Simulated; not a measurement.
# What PBE and r²SCAN cost for TiMo

The system is a crystal of composition TiMo. A relaxation of cell and atoms at the r²SCAN level (4 atoms, 6×6×2 k mesh) finished in 82 s, on 1 thread of a virtual AMD Turin (Zen 5). Every run below took under five minutes.

Starting cell: 4 atoms, space group P6_3/mmc, edges of 3.179, 3.179 and 8.457 Å, angles of 90°, 90° and 120°, 18.51 Å³ per atom. Relaxations of cell and atoms, computed with an electronic-structure code. Settings: a 6×6×2 k mesh; no spin polarisation.

| Method | Basis | Relaxed volume (Å³/atom) | Gap (eV) | Wall time | Hardware |
| --- | --- | --- | --- | --- | --- |
| PBE | PAW, 420 eV | 21.09 | none | 41 s | 1 thread, Intel Xeon Platinum 8375C (Ice Lake) |
| r²SCAN | PAW, 500 eV | 20.72 | none | 82 s | 1 thread, virtual AMD Turin (Zen 5) |

No ratio is drawn from the two times, since the runs differ in hardware and settings.

The r²SCAN run was launched with `dft run input.yaml --threads 1 --pin off --max-ram 3072MiB --backend cpu --events-out ev --progress --plain --runs-dir out`.

Times are wall-clock times, each measured once on a host shared with other jobs, which makes it rough. The program was a development build of December 2026, and later builds may differ in speed. The results hold for the settings shown, and need not be converged.
